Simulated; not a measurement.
The cost of calculations on Ga4As3P

The system is a periodic cell of composition Ga4As3P. A relaxation of cell and atoms at the r²SCAN level (16 atoms, 4×4×4 k mesh) needed 3.2 min, on 8 threads of an Arm Neoverse V2. Every run below took under five minutes.

Starting cell: 16 atoms, space group P1, edges of 6.862, 6.862 and 7.923 Å, angles of 90°, 106.8° and 99.6°, 21.98 Å³ per atom. Relaxations of cell and atoms, computed with an electronic-structure code. Settings: a 4×4×4 k mesh; no spin polarisation.

Method  Basis                         Relaxed volume (Å³/atom)  Gap (eV)  Wall time  Hardware
PBE     PAW (an earlier set), 420 eV  22.94                     0.49      83 s       8 threads, Intel Xeon Platinum 8488C (Sapphire Rapids)
PBEsol  PAW (an earlier set), 420 eV  21.97                     0.74      84 s       8 threads, Intel Xeon Platinum 8488C (Sapphire Rapids)
r²SCAN  PAW (an earlier set), 500 eV  22.07                     1.29      3.2 min    8 threads, Arm Neoverse V2

No ratio to PBE is drawn for r²SCAN, since the runs differ in hardware and settings.

The r²SCAN run was launched with:
    dft run input.yaml --threads 8 --pin off --max-ram 22528MiB --backend cpu --events-out ev --progress --plain --runs-dir out

Times are wall-clock times, each measured once on a shared host, where other jobs can slow it. The program was a development build of December 2026, and later builds may differ in speed. Gaps are read on the k mesh, which can miss the band edges. Results belong to these settings; their convergence is not shown here.
